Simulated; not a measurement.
# How long does PBE0 take for GeSiNH6?

GeSiNH6 (SMILES [NH2+]=[SiH][GeH3]) has 9 atoms, and is taken here with a charge of +1 and with spin multiplicity 3, which need not be its ground state. A run at the PBE0/def2-TZVPD level (188 basis functions) finished in 14 s, on 2 threads of an Intel Xeon 6975P-C (Granite Rapids). Every run below took under a minute.

Neighbour distances include: Ge–Si 2.40 Å, Si–N 1.66 Å, Ge–H 1.53 Å, Si–H 1.48 Å. Single point, computed with an electronic-structure code. Settings: def2-TZVPD (188 functions); unrestricted. PBE0 took 14 s on 2 threads of an Intel Xeon 6975P-C (Granite Rapids). Result: energy −2424.02645 hartree.

Another geometry was used too. Neighbour distances include: Ge–Si 2.37 Å, Si–N 1.68 Å, Ge–H 1.49 Å, Si–H 1.46 Å. Single point, computed with an electronic-structure code. Settings: def2-SVP (94 functions); unrestricted; no search from other starts. r²SCAN-D4 took 2.3 s on 2 threads of an Intel Xeon 6975P-C (Granite Rapids). Result: energy −2423.98359 hartree.

The PBE0/def2-TZVPD run was launched with `dft run input.yaml --threads 2 --pin off --max-ram 4350MiB --events-out events.jsonl --progress --plain --runs-dir runs`.

Each time is the wall time of a single run on a host shared with other jobs, which makes it rough. The program was a development build of December 2026, and later builds may differ in speed. Unless noted, its times include a search for a lower state from other starts. The results hold for the settings shown, and need not be converged.
